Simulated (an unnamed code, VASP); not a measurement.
# What HSE06 cost for Mg2Cd2Te4

The system is an interface cell of composition Mg2Cd2Te4. A run at the HSE06 level (8 atoms, 4×3×2 k mesh) finished in 6.6 s in the unnamed code, on one NVIDIA GB200 GPU and 8 threads of an Arm Neoverse V2.

Cell: 8 atoms, edges of 4.589, 6.489 and 9.098 Å, angles of 90°. Single point with forces, populations and analysis of states, computed with the unnamed code. Settings: plane waves to 420 eV with PAW; a 4×3×2 k mesh; no spin polarisation. HSE06 took 6.6 s on one NVIDIA GB200 GPU and 8 threads of an Arm Neoverse V2. Result: gap 2.38 eV, largest force 0.120 eV/Å.

The cell is the same as above. Single point with forces, stress and fields on a grid, run with VASP 6.6.1. Settings: plane waves to 520 eV with PAW (Cd, Mg, Te); a 6×4×3 k mesh; no spin polarisation. PBEsol result: gap 1.42 eV, largest force 0.017 eV/Å.

The HSE06 run was launched with `dft run in.yaml --threads 8 --pin off --max-ram 118750MiB --runs-dir r --events-out ev --progress --plain --backend cuda --devices 0, --max-vram 170GiB`.

Each time is the wall time of a single run on a host shared with other jobs, which makes it rough. Other jobs may have used the GPU too. The times of the unnamed code are those of a development build of December 2026. Gaps lie between the cell's highest filled and lowest empty level on the k mesh. The results hold for the settings shown, and need not be converged.
